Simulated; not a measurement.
# What HF and r²SCAN cost for CH2FLiOTe

CH2FLiOTe has 7 atoms, and is taken here as neutral and with spin multiplicity 1. A run at the r²SCAN-D4/def2-SVP level (87 basis functions) needed 5.4 s, on 1 thread of an Intel Xeon at 2.5 GHz (Skylake/Cascade Lake). Every run below took under ten seconds.

Neighbour distances include: Te–F 2.01 Å, Te–O 1.81 Å, C–Te 2.06 Å, Li–Te 2.63 Å. Single points, computed with an electronic-structure code. Each run used 1 thread of an Intel Xeon at 2.5 GHz (Skylake/Cascade Lake).
- r²SCAN-D4 (def2-SVP, 87 functions; no search from other starts; core potential): 5.4 s; energy −489.71510 hartree
- HF (STO-3G, 49 functions): 1.8 s; energy −6764.79289 hartree

No ratio is drawn from the two times, since the runs differ in settings.

The r²SCAN-D4/def2-SVP run was launched with `dft run input.yaml --threads 1 --pin off --max-ram 2610MiB --events-out events.jsonl --progress --plain --runs-dir runs`.

Each time is the wall time of a single run on a host shared with other jobs, which makes it rough. The program was a development build of December 2026, and later builds may differ in speed. Unless noted, its times include a search for a lower state from other starts. Results belong to these settings; their convergence is not shown here.
